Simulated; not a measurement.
# Sn5Si: results and run times by method

The system is a crystal of composition Sn5Si. A run at the HSE06 level (6 atoms, 6×6×2 k mesh) needed 2.0 min, on 4 threads of an Arm Neoverse V1. Every run below took under five minutes.

Cell: 6 atoms, space group P3m1, edges of 4.520, 4.520 and 11.054 Å, angles of 90°, 90° and 120°, 32.60 Å³ per atom. Single points with forces and stress, run with an electronic-structure code. Settings: a 6×6×2 k mesh; no spin polarisation. Each run used 4 threads of an Arm Neoverse V1.
- PBE (plane waves to 420 eV with PAW): 3.1 s; no gap, pressure 1.6 GPa, largest force 0.078 eV/Å
- r²SCAN (plane waves to 500 eV with PAW; also bands on a path): 9.7 s; no gap, pressure 0.0 GPa, largest force 0.002 eV/Å
- HSE06 (plane waves to 420 eV with PAW; also fields on a grid): 2.0 min; no gap, pressure −0.2 GPa, largest force 0.008 eV/Å

No ratio to PBE is drawn for r²SCAN or HSE06, since the runs differ in settings.

Starting cell: 6 atoms, space group P3m1, edges of 4.577, 4.577 and 11.178 Å, angles of 90°, 90° and 120°, 33.80 Å³ per atom. Relaxation of cell and atoms, run with an electronic-structure code. Settings: plane waves to 500 eV with PAW; a 6×6×2 k mesh; no spin polarisation. r²SCAN took 36 s on 4 threads of an Arm Neoverse V1. Result: relaxed volume 32.60 Å³/atom, no gap.

The HSE06 run was launched with `dft run input.yaml --threads 4 --pin off --max-ram 4608MiB --backend cpu --events-out ev --progress --plain --runs-dir out`.

Each time is the wall time of a single run on a shared host, where other jobs can slow it. The program was a development build of December 2026, and later builds may differ in speed. Results belong to these settings; their convergence is not shown here.
